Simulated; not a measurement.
# How long does HSE06 take for HgCdTe2?

The system is a periodic cell of composition HgCdTe2. A run at the HSE06 level (64 atoms, 1×1×1 shifted k mesh) needed 1.9 min, on one NVIDIA H100 GPU and 4 threads of an AMD EPYC 7R13 (Zen 3).

Cell: 64 atoms, space group P1, edges of 13.000 Å, angles of 90°, 34.33 Å³ per atom. Single point with forces, populations and analysis of states, computed with an electronic-structure code. Settings: plane waves to 420 eV with PAW; a 1×1×1 shifted k mesh; no spin polarisation; symmetry off. HSE06 took 1.9 min on one NVIDIA H100 GPU and 4 threads of an AMD EPYC 7R13 (Zen 3). Result: gap 1.86 eV, largest force 0.052 eV/Å.

Starting cell: 64 atoms, space group P1, edges of 12.999 Å, angles of 90°, 34.32 Å³ per atom. Relaxation of the atoms and part of the cell, computed with an electronic-structure code. Further output: populations. Settings: plane waves to 420 eV with PAW; a 1×1×1 shifted k mesh; no spin polarisation; symmetry off. PBEsol took 13 s on one NVIDIA H100 GPU and 4 threads of an AMD EPYC 7R13 (Zen 3). Result: relaxed volume 34.33 Å³/atom, gap 1.10 eV.

The HSE06 run was launched with `dft run in.yaml --threads 4 --pin off --max-ram 42750MiB --runs-dir r --events-out ev --progress --plain --backend cuda --devices 0, --max-vram 37GiB`.

Each time is the wall time of a single run on a shared host, where other jobs can slow it. Other jobs may have used the GPU too. The program was a development build of December 2026, and later builds may differ in speed. Gaps are read on the k mesh, which can miss the band edges. Results belong to these settings; their convergence is not shown here.
